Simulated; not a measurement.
# InHSeO: results and run times by method

InHSeO has 4 atoms, and is taken here as neutral and with spin multiplicity 1. A run at the CCSD(T)/def2-TZVPP level (143 basis functions) took 24 s, on 2 threads of an Arm Neoverse V1. Every run below took under a minute.

Neighbour distances: In–Se 2.41 Å, In–O 2.03 Å, Se–O 1.92 Å, In–H 1.67 Å. Single points, run with an electronic-structure code. Settings: def2-TZVPP (143 functions); core potential. Each one ran with 2 threads of an Arm Neoverse V1.

| Method | Energy (hartree) | Correlation energy (hartree) | HOMO–LUMO gap (eV) | Wall time | Notes |
| --- | --- | --- | --- | --- | --- |
| PBE-D4 | −2667.08719 | – | – | 1.9 s |  |
| r²SCAN-D4 | −2667.53745 | – | – | 4.2 s |  |
| B3LYP-D4 | −2667.61687 | – | – | 3.2 s |  |
| PBE0-D4 | −2667.14805 | – | 3.70 | 3.1 s |  |
| ωB97M-V | −2667.30173 | – | – | 12 s |  |
| CCSD(T) | −2665.30060 | −0.82271 | – | 24 s | 14 frozen orbitals |

At the same numerical settings on the same kind of machine, r²SCAN-D4 took about 2.1 times as long as PBE-D4, ωB97M-V about 6.2 times and CCSD(T) about 12 times.

The CCSD(T) run was launched with `dft run in.yaml --threads 2 --pin off --events-out ev --progress --plain --max-ram 4352MiB`.

Each time is the wall time of a single run on a host shared with other jobs, which makes it rough. The times of the program are those of a development build of December 2026. Unless noted, its times include a search for a lower state from other starts. Results belong to these settings; their convergence is not shown here.
